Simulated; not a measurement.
# CFOS2: results and run times by method

CFOS2 (SMILES O=C([S])SF) has 5 atoms, and is taken here as neutral and with spin multiplicity 2. A run at the r²SCAN-D4/def2-SVP level (78 basis functions) needed 9.1 s, on 1 thread of an AMD EPYC (Zen 3). Every run below took under ten seconds.

Neighbour distances: S–F 1.63 Å, C–S 1.65 to 1.97 Å, C–O 1.17 Å. Single points, run with an electronic-structure code. Settings: unrestricted. Hardware for each run: 1 thread of an AMD EPYC (Zen 3).
- r²SCAN-D4 (def2-SVP, 78 functions; no search from other starts): 9.1 s; energy −1008.91659 hartree
- HF (STO-3G, 33 functions): 5.1 s; energy −995.53043 hartree

No cost ratio is given, since the runs differ in settings. A busy host probably lengthened the run of HF/STO-3G.

The r²SCAN-D4/def2-SVP run was launched with `dft run input.yaml --threads 1 --pin off --max-ram 2610MiB --events-out events.jsonl --progress --plain --runs-dir runs`.

Each time is the wall time of a single run on a host shared with other jobs, which makes it rough. The program was a development build of December 2026, and later builds may differ in speed. Unless noted, its times include a search for a lower state from other starts. Results belong to these settings; their convergence is not shown here.
